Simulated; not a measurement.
# CH4O at 14 levels of theory: results, times and hardware

CH4O has 6 atoms, and is taken here as neutral and with spin multiplicity 3, which need not be its ground state. A run at the CCSDT(Q)/cc-pVDZ level (48 basis functions) needed 69 s, on 1 thread of an Intel Xeon Platinum 8175M (Skylake). Every run below took under five minutes.

Neighbour distances: O–H 0.96 Å, C–H 1.08 to 1.17 Å. No bond of normal length joins HO and CH3, which come within 1.45 Å. The geometry need not be a minimum. Single points, run with an electronic-structure code. Each one ran with 1 thread of an Intel Xeon Platinum 8175M (Skylake).

| Method | Basis | Energy (hartree) | Correlation energy (hartree) | Dipole (D) | Wall time | Notes |
| --- | --- | --- | --- | --- | --- | --- |
| LDA | cc-pVDZ (48 functions) | −114.59587 | – | – | 0.87 s | unrestricted |
| PBE | cc-pVDZ (48 functions) | −115.41897 | – | – | 2.2 s | unrestricted |
| r²SCAN | cc-pVDZ (48 functions) | −115.50471 | – | 1.57 | 2.6 s | unrestricted; also forces |
| HF | cc-pVDZ (48 functions) | −114.92764 | – | – | 0.69 s | unrestricted |
| B3LYP | cc-pVDZ (48 functions) | −115.56617 | – | – | 1.5 s | unrestricted |
| PBE0 | cc-pVDZ (48 functions) | −115.43057 | – | 1.54 | 2.0 s | unrestricted; also forces |
| ωB97M-V | cc-pVDZ (48 functions) | −115.49548 | – | 1.50 | 6.5 s | unrestricted; also forces |
| B2PLYP | cc-pVDZ (48 functions) | −115.44326 | – | – | 2.1 s | 2 frozen orbitals; unrestricted |
| MP2 | def2-SVP (48 functions) | −115.11503 | −0.28751 | – | 1.1 s | 2 frozen orbitals; unrestricted; also forces |
| RPA@PBE | cc-pVDZ (48 functions) | −115.42079 | −0.52058 | – | 3.5 s | 2 frozen orbitals; unrestricted |
| SC-NEVPT2(4,4) | cc-pVDZ (48 functions) | −115.21855 | – | – | 1.3 s | frozen core; restricted open-shell |
| CCSD | cc-pVDZ (48 functions) | −115.25395 | −0.32631 | – | 2.8 s | 2 frozen orbitals; unrestricted |
| CCSD(T) | cc-pVDZ (48 functions) | −115.25985 | −0.33221 | – | 9.0 s | 2 frozen orbitals; unrestricted; also forces |
| CCSDT(Q) | cc-pVDZ (48 functions) | −115.26111 | −0.33347 | – | 69 s | 2 frozen orbitals; unrestricted |

No ratio to PBE/cc-pVDZ is drawn for the higher levels, because of different settings or searches for a lower state. CCSDT(Q)/cc-pVDZ lies 1.26 millihartree below CCSD(T)/cc-pVDZ.

The CCSDT(Q)/cc-pVDZ run was launched with `dft run in.yaml --threads 1 --pin off --events-out ev --progress --plain --max-ram 2393MiB`.

Each time is the wall time of a single run on a shared host, where other jobs can slow it. The program was a development build of December 2026, and later builds may differ in speed. Unless noted, its times include a search for a lower state from other starts. Results belong to these settings; their convergence is not shown here.
